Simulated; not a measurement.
# CH4O3W: results and run times by method

CH4O3W (SMILES [CH3][W](=[O])(=[O])[OH]) has 9 atoms, and is taken here as neutral and with spin multiplicity 3, which need not be its ground state. A run at the CCSD(T)/def2-SVP level (108 basis functions) finished in 3.0 min, on 2 threads of an Arm Neoverse V1.

Neighbour distances: W–O 1.71 to 1.91 Å, W–C 2.10 Å, O–H 0.96 Å, C–H 1.10 to 1.11 Å. Single points, computed with an electronic-structure code. Settings: unrestricted; core potential. Each one ran with 2 threads of an Arm Neoverse V1.

| Method | Basis | Energy (hartree) | Correlation energy (hartree) | Wall time | Notes |
| --- | --- | --- | --- | --- | --- |
| MP2 | def2-TZVPP (236 functions) | −332.65239 | −1.31728 | 83 s | 4 frozen orbitals |
| CCSD(T) | def2-SVP (108 functions) | −332.01742 | −1.04705 | 3.0 min | 4 frozen orbitals |

No ratio is drawn from the two times, since the runs differ in settings.

Another geometry was used too. Neighbour distances: W–O 1.70 to 1.88 Å, W–C 2.10 Å, O–H 0.96 Å, C–H 1.10 Å. Single point, computed with an electronic-structure code. Settings: def2-TZVPD (236 functions); unrestricted; core potential. PBE0 took 58 s on 2 threads of an Arm Neoverse V1. Result: energy −333.09358 hartree.

The CCSD(T)/def2-SVP run was launched with `dft run input.yaml --threads 2 --pin off --max-ram 5220MiB --events-out events.jsonl --progress --plain --runs-dir runs`.

Each time is the wall time of a single run on a host shared with other jobs, which makes it rough. The program was a development build of December 2026, and later builds may differ in speed. Unless noted, its times include a search for a lower state from other starts. The results hold for the settings shown, and need not be converged.
